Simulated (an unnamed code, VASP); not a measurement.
# What r²SCAN cost for Zr9N12

The system is a slab of composition Zr9N12. A run at the r²SCAN+rVV10 level (21 atoms, 9×9×1 k mesh) needed 14 s in the unnamed code, on one NVIDIA H100 GPU and 4 threads of an AMD EPYC 7R13 (Zen 3).

Cell: 21 atoms, edges of 5.606, 5.606 and 28.187 Å, angles of 90°, 90° and 120°. Single point with forces, computed with the unnamed code. Settings: plane waves to 500 eV with PAW (an earlier set); a 9×9×1 k mesh; no spin polarisation. r²SCAN+rVV10 took 14 s on one NVIDIA H100 GPU and 4 threads of an AMD EPYC 7R13 (Zen 3). Result: gap 0.49 eV, largest force 5.499 eV/Å.

The forces show that the atoms are well away from equilibrium.

Another structure of this composition: 21 atoms, edges of 5.542, 5.542 and 28.048 Å, angles of 90°, 90° and 120°. Single point with forces and stress, run with VASP 6.6.1. Settings: plane waves to 520 eV with PAW (N, Zr_sv); a 9×9×1 k mesh; no spin polarisation; LDA. Result: gap 0.22 eV, largest force 5.661 eV/Å.

The forces show that the atoms are well away from equilibrium.

Each time is the wall time of a single run on a shared host, where other jobs can slow it. Other jobs may have used the GPU too. The times of the unnamed code are those of a development build of December 2026. Gaps lie between the cell's highest filled and lowest empty level on the k mesh. Results belong to these settings; their convergence is not shown here.
